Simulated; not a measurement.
# How long does r²SCAN take for GaBSnNH3?

GaBSnNH3 has 7 atoms, and is taken here as neutral and with spin multiplicity 1. A run at the r²SCAN-D4/def2-SVP level (101 basis functions) needed 1.9 s, on 1 thread of an Intel Xeon 6975P-C (Granite Rapids). Every run below took under ten seconds.

Neighbour distances include: B–Sn 2.29 Å, Ga–N 2.27 Å, B–N 1.29 Å, Sn–H 1.80 to 2.12 Å. Single points, computed with an electronic-structure code. Each run used 1 thread of an Intel Xeon 6975P-C (Granite Rapids).
- r²SCAN-D4 (def2-SVP, 101 functions; no search from other starts; core potential): 1.9 s; energy −2220.25903 hartree, HOMO–LUMO gap 2.85 eV
- HF (STO-3G, 58 functions): 4.2 s; energy −7943.89056 hartree

No cost ratio is given, since the runs differ in settings.

The r²SCAN-D4/def2-SVP run was launched with `dft run input.yaml --threads 1 --pin off --max-ram 2610MiB --events-out events.jsonl --progress --plain --runs-dir runs`.

Times are wall-clock times, each measured once on a shared host, where other jobs can slow it. The times of the program are those of a development build of December 2026. Unless noted, its times include a search for a lower state from other starts. Results belong to these settings; their convergence is not shown here.
